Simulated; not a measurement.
# What r²SCAN and CCSD(T) cost for GeSi4H12

GeSi4H12 (SMILES [SiH3][Si]([SiH3])([SiH3])[GeH3]) has 17 atoms, and is taken here as neutral and with spin multiplicity 1. A run at the CCSD(T)/def2-SVP level (164 basis functions) needed 1.7 min, on 2 threads of an Intel Xeon at 2.5 GHz (Skylake/Cascade Lake). Every run below took under five minutes.

Neighbour distances: Ge–Si 2.39 Å, Si–Si 2.34 Å, Ge–H 1.54 Å, Si–H 1.50 Å. Single points, run with an electronic-structure code. Hardware for each run: 2 threads of an Intel Xeon at 2.5 GHz (Skylake/Cascade Lake).

| Method | Basis | Energy (hartree) | Correlation energy (hartree) | HOMO–LUMO gap (eV) | Dipole (D) | Wall time | Notes |
| --- | --- | --- | --- | --- | --- | --- | --- |
| PBE0 | def2-SVPD (230 functions) | −3240.80706 | – | 7.50 | 0.01 | 36 s | also forces |
| MP2 | def2-TZVPP (384 functions) | −3238.89894 | −0.77930 | – | – | 63 s | 29 frozen orbitals |
| CCSD(T) | def2-SVP (164 functions) | −3238.21196 | −0.76354 | – | – | 1.7 min | 29 frozen orbitals |

No ratio to PBE0/def2-SVPD is drawn for MP2/def2-TZVPP or CCSD(T)/def2-SVP, since the runs differ in settings.

Another geometry was used too. Neighbour distances: Ge–Si 2.38 Å, Si–Si 2.34 Å, Ge–H 1.51 Å, Si–H 1.46 to 1.47 Å. Single point, computed with an electronic-structure code. Settings: def2-SVP (164 functions); no search from other starts. r²SCAN-D4 took 7.8 s on 2 threads of an Intel Xeon at 2.5 GHz (Skylake/Cascade Lake). Result: energy −3241.43887 hartree, HOMO–LUMO gap 6.33 eV.

The CCSD(T)/def2-SVP run was launched with `dft run input.yaml --threads 2 --pin off --max-ram 5220MiB --events-out events.jsonl --progress --plain --runs-dir runs`.

Times are wall-clock times, each measured once on a shared host, where other jobs can slow it. The program was a development build of December 2026, and later builds may differ in speed. Unless noted, its times include a search for a lower state from other starts. The results hold for the settings shown, and need not be converged.
